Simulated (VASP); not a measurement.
# ThRh2: results and run times by method

The system is a crystal of composition ThRh2. A run at the HSE06 level (3 atoms, 3×3×3 k mesh) took 14 min in VASP, with 1 MPI rank on an Intel Xeon.

Cell: 3 atoms, space group I4/mmm, edges of 4.160, 4.160 and 5.849 Å, angles of 69.2°, 69.2° and 90°, 29.16 Å³ per atom. Single points with forces and stress, computed with VASP 6.6.1. Settings: no spin polarisation. Each one ran with 1 MPI rank on an Intel Xeon.
- PBE (plane waves to 500 eV with PAW (Rh_pv, Th); 9×9×9 mesh): 2.6 min; no gap, pressure −19.2 GPa
- HSE06 (plane waves to 400 eV with PAW (Rh_pv, Th); 3×3×3 mesh): 14 min; no gap, pressure −21.9 GPa

No cost ratio is given, since the runs differ in settings. The time of HSE06 includes a first step with PBE, which took 11 s.

Each step of the HSE06 run was launched with `mpirun -np 1 vasp_std > vasp.out`.

Times are wall-clock times, each measured once on a shared host, where other jobs can slow it. The 3×3×3 mesh is coarse, and a denser one would cost more. The results hold for the settings shown, and need not be converged.
